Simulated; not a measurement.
# Timings for C4H10Mg: PBE, CCSD(T) and more

C4H10Mg has 15 atoms, and is taken here as neutral and with spin multiplicity 1. A run at the CCSD(T)/def2-SVP level (124 basis functions) needed 24 s, on 4 threads of an Arm Neoverse N1, building on an earlier run. Every run below took under a minute.

Neighbour distances: Mg–C 2.11 to 2.13 Å, C–C 1.53 to 1.54 Å, C–H 1.11 to 1.12 Å. Single points, run with an electronic-structure code. Settings: no search from other starts; started from an earlier run. Hardware for each run: 4 threads of an Arm Neoverse N1.

| Method | Basis | Energy (hartree) | Correlation energy (hartree) | HOMO–LUMO gap (eV) | Dipole (D) | Wall time | Notes |
| --- | --- | --- | --- | --- | --- | --- | --- |
| PBE-D4 | def2-TZVP (216 functions) | −358.20744 | – | 3.84 | 0.20 | 3.7 s | also forces |
| r²SCAN-D4 | def2-TZVP (216 functions) | −358.42522 | – | 4.45 | – | 6.5 s |  |
| B3LYP-D4 | def2-TZVP (216 functions) | −358.60498 | – | 5.17 | – | 4.5 s |  |
| PBE0-D4 | def2-TZVP (216 functions) | −358.25498 | – | 5.61 | – | 4.6 s |  |
| ωB97M-V | def2-TZVP (216 functions) | −358.43852 | – | 8.81 | – | 14 s |  |
| MP2 | def2-TZVP (216 functions) | −357.82164 | −0.89669 | – | – | 3.5 s | 5 frozen orbitals |
| CCSD(T) | def2-SVP (124 functions) | −357.40224 | −0.71587 | – | – | 24 s | 5 frozen orbitals |

No ratio to PBE-D4/def2-TZVP is drawn for the higher levels, since the runs differ in settings.

The CCSD(T)/def2-SVP run was launched with `dft run in.yaml --threads 4 --pin off --events-out ev --progress --plain --max-ram 4787MiB`.

Times are wall-clock times, each measured once on a host shared with other jobs, which makes it rough. The program was a development build of December 2026, and later builds may differ in speed. Results belong to these settings; their convergence is not shown here.
